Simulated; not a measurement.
# W3Te5: results and run times by method

W3Te5 has 8 atoms, and is taken here with a charge of +1 and with spin multiplicity 2. A run at the PBE0-D4/def2-SVP level (226 basis functions) took 65 s, on 4 threads of an Arm Neoverse V1.

Neighbour distances: W–W 2.32 to 2.76 Å, W–Te 2.52 to 2.77 Å. Single points, computed with an electronic-structure code. Settings: def2-SVP (226 functions); unrestricted; no search from other starts; core potential. Each one ran with 4 threads of an Arm Neoverse V1.

| Method | Energy (hartree) | Wall time | Notes |
| --- | --- | --- | --- |
| PBE-D4 | −1541.60235 | 22 s | started from an earlier run |
| r²SCAN-D4 | −1542.08118 | 57 s | started from an earlier run |
| PBE0-D4 | −1541.47289 | 65 s |  |

No ratio to PBE-D4 is drawn for r²SCAN-D4 or PBE0-D4, because of different settings or a start from an earlier run.

The PBE0-D4 run was launched with `dft run in.yaml --threads 4 --pin off --events-out ev --progress --plain --max-ram 6963MiB`.

Each time is the wall time of a single run on a shared host, where other jobs can slow it. The times of the program are those of a development build of December 2026. The results hold for the settings shown, and need not be converged.
